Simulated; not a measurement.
# What PBE and CCSD(T) cost for Pb2S

Pb2S has 3 atoms, and is taken here with a charge of +1 and with spin multiplicity 4, which need not be its ground state. A run at the CCSD(T)/def2-TZVPP level (142 basis functions) took 37 s, on 4 threads of an Arm Neoverse V1, building on an earlier run. Every run below took under a minute.

Neighbour distances: Pb–Pb 3.14 Å, Pb–S 2.78 Å. Single points, run with an electronic-structure code. Settings: unrestricted; no search from other starts; core potential; started from an earlier run. Each one ran with 4 threads of an Arm Neoverse V1.

| Method | Basis | Energy (hartree) | Correlation energy (hartree) | Wall time | Notes |
| --- | --- | --- | --- | --- | --- |
| LDA | def2-TZVP (137 functions) | −781.82393 | – | 1.1 s |  |
| PBE-D4 | def2-TZVP (137 functions) | −783.62369 | – | 2.2 s |  |
| r²SCAN-D4 | def2-TZVP (137 functions) | −783.87725 | – | 6.5 s |  |
| B3LYP-D4 | def2-TZVP (137 functions) | −783.88037 | – | 3.3 s |  |
| CAM-B3LYP-D4 | def2-TZVP (137 functions) | −783.65789 | – | 8.5 s |  |
| PBE0-D4 | def2-TZVP (137 functions) | −783.58534 | – | 4.3 s |  |
| MP2 | def2-TZVP (137 functions) | −781.91332 | −0.88294 | 5.5 s | 13 frozen orbitals |
| RPA@PBE | def2-TZVP (137 functions) | −782.16748 | −1.18572 | 4.2 s | 13 frozen orbitals |
| CCSD(T) | def2-TZVPP (142 functions) | −781.90602 | −0.87556 | 37 s | 13 frozen orbitals |

No ratio to PBE-D4/def2-TZVP is drawn for the higher levels, because of different settings or a start from an earlier run.

The CCSD(T)/def2-TZVPP run was launched with `dft run in.yaml --threads 4 --pin off --events-out ev --progress --plain --max-ram 3916MiB`.

Times are wall-clock times, each measured once on a shared host, where other jobs can slow it. The program was a development build of December 2026, and later builds may differ in speed. The results hold for the settings shown, and need not be converged.
